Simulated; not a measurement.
# Timings for Pb2Te4: PBE, CCSD(T) and more

Pb2Te4 has 6 atoms, and is taken here as neutral and with spin multiplicity 1. A run at the CCSD(T)/def2-SVP level (156 basis functions) took 2.7 min, on 4 threads of an Arm Neoverse V1, building on an earlier run. Every run below took under five minutes.

Neighbour distances: Pb–Te 2.91 to 3.16 Å, Te–Te 2.75 to 2.80 Å. Single points, computed with an electronic-structure code. Settings: no search from other starts; core potential; started from an earlier run. Hardware for each run: 4 threads of an Arm Neoverse V1.

| Method | Basis | Energy (hartree) | Correlation energy (hartree) | HOMO–LUMO gap (eV) | Dipole (D) | Wall time | Notes |
| --- | --- | --- | --- | --- | --- | --- | --- |
| BLYP-D4 | def2-TZVP (300 functions) | −1457.90991 | – | 1.12 | – | 8.0 s |  |
| PBE-D4 | def2-TZVP (300 functions) | −1458.19333 | – | 1.16 | 2.64 | 9.0 s | also forces |
| r²SCAN-D4 | def2-TZVP (300 functions) | −1458.72798 | – | 1.38 | – | 15 s |  |
| HSE06-D4 | def2-TZVP (300 functions) | −1458.18006 | – | 1.93 | – | 18 s |  |
| PBE0-D4 | def2-TZVP (300 functions) | −1458.18596 | – | 2.66 | – | 25 s |  |
| CCSD(T) | def2-SVP (156 functions) | −1452.58492 | −0.72013 | – | – | 2.7 min | 24 frozen orbitals |

No ratio to PBE-D4/def2-TZVP is drawn for the higher levels, since the runs differ in settings.

The CCSD(T)/def2-SVP run was launched with `dft run in.yaml --threads 4 --pin off --events-out ev --progress --plain --max-ram 8704MiB`.

Times are wall-clock times, each measured once on a host shared with other jobs, which makes it rough. The times of the program are those of a development build of December 2026. Results belong to these settings; their convergence is not shown here.
